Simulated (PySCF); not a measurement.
# The cost of calculations on C4H8OSi

C4H8OSi (SMILES [SiH3]OC12CC1C2) has 14 atoms, and is taken here as neutral and with spin multiplicity 1. A TDDFT calculation at the PBE0/def2-SVPD level (191 basis functions) took 11 s in PySCF, on 1 thread of an AMD EPYC 9R45 (Zen 5). Every run below took under a minute.

Neighbour distances include: Si–O 1.63 Å, C–O 1.35 Å, C–C 1.48 to 1.51 Å, Si–H 1.45 to 1.46 Å. TDDFT calculations with polarisability, computed with PySCF 2.14.0 (with in-house routines). Settings: def2-SVPD (191 functions); density fitting. Each run used 1 thread of an AMD EPYC 9R45 (Zen 5).

| Method | Lowest singlet excitation (eV) | HOMO–LUMO gap (eV) | Wall time | Notes |
| --- | --- | --- | --- | --- |
| PBE | 4.89 | 4.85 | 14 s | 1 singlet |
| PBE0 | 5.81 | 6.89 | 11 s | 6 singlets and 2 triplets |

No cost ratio is given, since the runs differ in settings.

Times are wall-clock times, each measured once on a shared host, where other jobs can slow it. Results belong to these settings; their convergence is not shown here.
